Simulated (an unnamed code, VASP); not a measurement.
# K2PtH6: PBEsol and r²SCAN

The system is a crystal of composition K2PtH6. A relaxation of cell and atoms at the r²SCAN+rVV10 level (9 atoms, 6×6×4 k mesh) finished in 23 min in VASP, with 1 MPI rank on an AMD EPYC (Zen 5).

Starting cell: 9 atoms, space group P4/mmm, edges of 3.532, 3.532 and 9.042 Å, angles of 90°, 12.53 Å³ per atom. Relaxation of cell and atoms, run with VASP 6.6.1. Settings: plane waves to 550 eV with PAW (H, K_sv, Pt); a 6×6×4 k mesh; no spin polarisation. r²SCAN+rVV10 took 23 min with 1 MPI rank on an AMD EPYC (Zen 5). Result: relaxed volume 12.55 Å³/atom, no gap.

The time of r²SCAN+rVV10 includes a first relaxation with PBE, which took 11 min.

Starting cell: 9 atoms, space group P4/mmm, edges of 4.090, 4.090 and 8.001 Å, angles of 90°, 14.87 Å³ per atom. Relaxation of cell and atoms, run with the unnamed code. Further output: fields on a grid. Settings: plane waves to 420 eV with PAW; a 6×6×4 k mesh; no spin polarisation; PBEsol. Result: relaxed volume 12.53 Å³/atom, no gap.

Each step of the r²SCAN+rVV10 run was launched with `mpirun -np 1 vasp_std > vasp.out`.

Each time is the wall time of a single run on a host shared with other jobs, which makes it rough. The unnamed code was a development build of December 2026. The results hold for the settings shown, and need not be converged.
